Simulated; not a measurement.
# GaSiH4OF3 at 2 levels of theory: results, times and hardware

GaSiH4OF3 (SMILES F[SiH2][OH+][GaH-]([F])[F]) has 10 atoms, and is taken here as neutral and with spin multiplicity 1. A run at the r²SCAN-D4/def2-SVP level (126 basis functions) needed 2.8 s, on 2 threads of an Arm Neoverse V2. Every run below took under ten seconds.

Neighbour distances include: Ga–F 1.75 Å, Ga–O 2.13 Å, Si–F 1.61 Å, Si–O 1.66 Å. Single points, computed with an electronic-structure code. Each run used 2 threads of an Arm Neoverse V2.
- r²SCAN-D4 (def2-SVP, 126 functions; no search from other starts): 2.8 s; energy −2590.87326 hartree, HOMO–LUMO gap 7.25 eV
- HF (STO-3G, 51 functions): 0.38 s; energy −2556.84346 hartree

No ratio is drawn from the two times, since the runs differ in settings.

The r²SCAN-D4/def2-SVP run was launched with `dft run input.yaml --threads 2 --pin off --max-ram 6090MiB --events-out events.jsonl --progress --plain --runs-dir runs`.

Times are wall-clock times, each measured once on a shared host, where other jobs can slow it. The times of the program are those of a development build of December 2026. Unless noted, its times include a search for a lower state from other starts. Results belong to these settings; their convergence is not shown here.
